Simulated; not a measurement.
# How long does r²SCAN take for In2O3?

The system is a periodic cell of composition In2O3. A run at the r²SCAN level (80 atoms, 1×1×1 shifted k mesh) finished in 89 s, on 7 threads of an Arm Neoverse V2. Every run below took under five minutes.

Cell: 80 atoms, space group P1, edges of 9.907 Å, angles of 90°, 12.16 Å³ per atom. Single points with forces, populations and analysis of states, computed with an electronic-structure code. Settings: a 1×1×1 shifted k mesh; no spin polarisation; symmetry off. Hardware for each run: 7 threads of an Arm Neoverse V2.

| Method | Basis | Gap (eV) | Largest force (eV/Å) | Wall time |
| --- | --- | --- | --- | --- |
| PBE | PAW, 420 eV | 1.34 | 10.785 | 54 s |
| r²SCAN | PAW, 500 eV | 1.69 | 11.093 | 89 s |

No cost ratio is given, since the runs differ in settings. The forces show that the atoms are well away from equilibrium.

Each time is the wall time of a single run on a host shared with other jobs, which makes it rough. The times of the program are those of a development build of December 2026. Gaps are read on the k mesh, which can miss the band edges. Results belong to these settings; their convergence is not shown here.
